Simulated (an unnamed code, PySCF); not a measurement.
# C3H8B2OSi at 4 levels of theory: results, times and hardware

C3H8B2OSi (SMILES BOB(C)C#C[SiH3]) has 15 atoms, and is taken here as neutral and with spin multiplicity 1. A run at the CCSD(T)/def2-SVP level (142 basis functions) needed 24 s in the unnamed code, on 4 threads of an Arm Neoverse V1.

Neighbour distances include: Si–C 1.83 Å, B–O 1.34 to 1.35 Å, C–C 1.23 Å, B–C 1.54 to 1.57 Å. Single points, computed with the unnamed code. Each one ran with 4 threads of an Arm Neoverse V1.

| Method | Basis | Energy (hartree) | Correlation energy (hartree) | Wall time | Notes |
| --- | --- | --- | --- | --- | --- |
| MP2 | def2-TZVPP (340 functions) | −532.60536 | −1.02065 | 9.0 s | 11 frozen orbitals |
| CCSD(T) | def2-SVP (142 functions) | −532.13833 | −0.92936 | 24 s | 11 frozen orbitals |

No cost ratio is given, since the runs differ in settings.

Another geometry was used too. Neighbour distances include: Si–C 1.85 Å, B–O 1.29 to 1.31 Å, C–C 1.21 Å, B–C 1.53 to 1.60 Å. NMR calculation with field gradients, computed with PySCF 2.14.0 (with in-house routines). Settings: pcSseg-1 (166 functions); density fitting; PBE0. Result: mean C shielding 104.8 ppm, mean H shielding 28.48 ppm, HOMO–LUMO gap 6.69 eV.

Neighbour distances include: Si–C 1.85 Å, B–O 1.29 to 1.31 Å, C–C 1.21 Å, B–C 1.53 to 1.60 Å. Single point, computed with the unnamed code. Settings: def2-SVP (142 functions); no search from other starts. r²SCAN-D4 took 2.1 s on 4 threads of an Arm Neoverse V1. Result: energy −533.13004 hartree.

The CCSD(T)/def2-SVP run was launched with `dft run input.yaml --threads 4 --pin off --max-ram 7830MiB --events-out events.jsonl --progress --plain --runs-dir runs`.

Each time is the wall time of a single run on a host shared with other jobs, which makes it rough. The unnamed code was a development build of December 2026, and later builds may differ in speed. Unless noted, its times include a search for a lower state from other starts. Results belong to these settings; their convergence is not shown here.
